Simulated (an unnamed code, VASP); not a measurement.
# The cost of calculations on HgSnF6

The system is a crystal of composition HgSnF6. A relaxation of cell and atoms at the r²SCAN+rVV10 level (8 atoms, 6×6×4 k mesh) needed 38 min in VASP, with 1 MPI rank on an AMD EPYC (Zen 5).

Starting cell: 8 atoms, space group P4/mmm, edges of 3.523, 3.523 and 6.718 Å, angles of 90°, 10.42 Å³ per atom. Relaxation of cell and atoms, run with VASP 6.6.1. Settings: plane waves to 660 eV with PAW (F, Hg, Sn_d); a 6×6×4 k mesh; no spin polarisation. r²SCAN+rVV10 took 38 min with 1 MPI rank on an AMD EPYC (Zen 5). Result: relaxed volume 10.26 Å³/atom, no gap.

The time of r²SCAN+rVV10 includes a first relaxation with PBE, which took 8.0 min.

Starting cell: 8 atoms, space group P4/mmm, edges of 3.786, 3.786 and 8.428 Å, angles of 90°, 15.10 Å³ per atom. Relaxation of cell and atoms, computed with the unnamed code. Settings: plane waves to 420 eV with PAW; a 6×6×4 k mesh; no spin polarisation; PBEsol. Result: relaxed volume 10.42 Å³/atom, no gap.

Each step of the r²SCAN+rVV10 run was launched with `mpirun -np 1 vasp_std > vasp.out`.

Times are wall-clock times, each measured once on a shared host, where other jobs can slow it. Results belong to these settings; their convergence is not shown here.
